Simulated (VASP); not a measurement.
# What PBEsol and HSE06 cost for Mg3CdO4

The system is a periodic cell of composition Mg3CdO4. A run at the HSE06 level (64 atoms, 1×1×1 k mesh) took 22 min in VASP, with 1 MPI rank on an AMD EPYC 7R13 (Zen 3).

Cell: 64 atoms, space group P1, edges of 8.731 Å, angles of 90°, 10.40 Å³ per atom. Single points with forces and stress, run with VASP 6.6.1. Settings: no spin polarisation.

| Method | Basis | k mesh | Gap (eV) | Pressure (GPa) | Largest force (eV/Å) | Wall time | Hardware | Notes |
| --- | --- | --- | --- | --- | --- | --- | --- | --- |
| PBEsol | PAW (Cd, Mg, O), 600 eV | 1×1×1 shifted | 3.85 | 0.1 | 0.104 | 6.0 min | 1 MPI rank, AMD EPYC (Zen 5) |  |
| HSE06 | PAW (Cd, Mg, O), 520 eV | 1×1×1 | 3.36 | −0.5 | 0.165 | 22 min | 1 MPI rank, AMD EPYC 7R13 (Zen 3) | PRECFOCK = Fast; also fields on a grid |

No cost ratio is given, since the runs differ in hardware and settings. The time of HSE06 includes a first step with PBE, which took 3.7 min. A busy host probably lengthened the run of HSE06.

Each step of the HSE06 run was launched with `mpirun -np 1 vasp_gam > vasp.out`.

Times are wall-clock times, each measured once on a shared host, where other jobs can slow it. Gaps are read on the k mesh, which can miss the band edges. The 1×1×1 mesh is coarse, and a denser one would cost more. The results hold for the settings shown, and need not be converged.
